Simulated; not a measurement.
# How long does PBE0 take for Sr2MoZnO6?

The system is a crystal of composition Sr2MoZnO6. A run at the PBE0 level (10 atoms, 4×4×4 k mesh) finished in 72 s, on 4 threads of an Arm Neoverse V1. Every run below took under five minutes.

Starting cell: 10 atoms, space group I4/m, edges of 5.617 Å, angles of 120.4°, 120.4° and 89.4°, 12.46 Å³ per atom. Relaxations of cell and atoms, run with an electronic-structure code. Settings: no spin polarisation.

| Method | Basis | k mesh | Relaxed volume (Å³/atom) | Gap (eV) | Wall time | Hardware |
| --- | --- | --- | --- | --- | --- | --- |
| PBE | PAW, 420 eV | 8×8×8 | 12.77 | 2.28 | 3.8 min | 1 thread, Arm Neoverse V2 |
| r²SCAN | PAW (an earlier set), 500 eV | 2×2×2 | 12.43 | 2.52 | 14 s | 4 threads, Arm Neoverse V1 |

No ratio is drawn from the two times, since the runs differ in hardware and settings.

Another cell: 10 atoms, space group I4/m, edges of 5.622 Å, angles of 120.7°, 120.7° and 88.8°, 12.43 Å³ per atom. Single point with forces, stress, DOS, Bader charges, populations and fields on a grid, run with an electronic-structure code. Settings: plane waves to 420 eV with PAW (an earlier set); a 4×4×4 k mesh; no spin polarisation. PBE0 took 72 s on 4 threads of an Arm Neoverse V1. Result: gap 4.42 eV, pressure −2.0 GPa, largest force 0.499 eV/Å.

The PBE0 run was launched with `dft run input.yaml --threads 4 --pin off --max-ram 10240MiB --backend cpu --events-out ev --progress --plain --runs-dir out`.

Each time is the wall time of a single run on a shared host, where other jobs can slow it. The program was a development build of December 2026, and later builds may differ in speed. Gaps are read on the k mesh, which can miss the band edges. The 2×2×2 mesh is coarse, and a denser one would cost more. Results belong to these settings; their convergence is not shown here.
